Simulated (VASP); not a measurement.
# What PBEsol and r²SCAN cost for RuCO3

The system is a crystal of composition RuCO3. A run at the r²SCAN level (10 atoms, 7×7×6 k mesh) finished in 31 min in VASP, with 1 MPI rank on an Intel Xeon (Emerald Rapids).

Starting cell: 10 atoms, space group R-3c, edges of 4.551, 4.551 and 5.575 Å, angles of 65.9°, 114.1° and 120°, 8.82 Å³ per atom. Relaxation of cell and atoms, run with VASP 6.6.1. Settings: plane waves to 700 eV with PAW (C, O, Ru_sv); a 5×5×5 k mesh; no spin polarisation. PBEsol took 16 min with 1 MPI rank on an Intel Xeon. Result: relaxed volume 8.97 Å³/atom, gap 1.06 eV.

Another cell: 10 atoms, space group R-3c, edges of 4.542, 4.542 and 5.168 Å, angles of 63.9°, 116.1° and 120°, 7.96 Å³ per atom. Single point with forces and stress, run with VASP 6.6.1. Settings: plane waves to 660 eV with PAW (C, O, Ru_pv); a 7×7×6 k mesh; no spin polarisation; symmetry off. r²SCAN took 31 min with 1 MPI rank on an Intel Xeon (Emerald Rapids). Result: gap 1.28 eV, pressure 41.2 GPa, largest force 0.407 eV/Å.

The time of r²SCAN includes a first step with PBE, which took 10 min.

Each step of the r²SCAN run was launched with `mpirun -np 1 vasp_std > vasp.out`.

Each time is the wall time of a single run on a host shared with other jobs, which makes it rough. Gaps are read on the k mesh, which can miss the band edges. The results hold for the settings shown, and need not be converged.
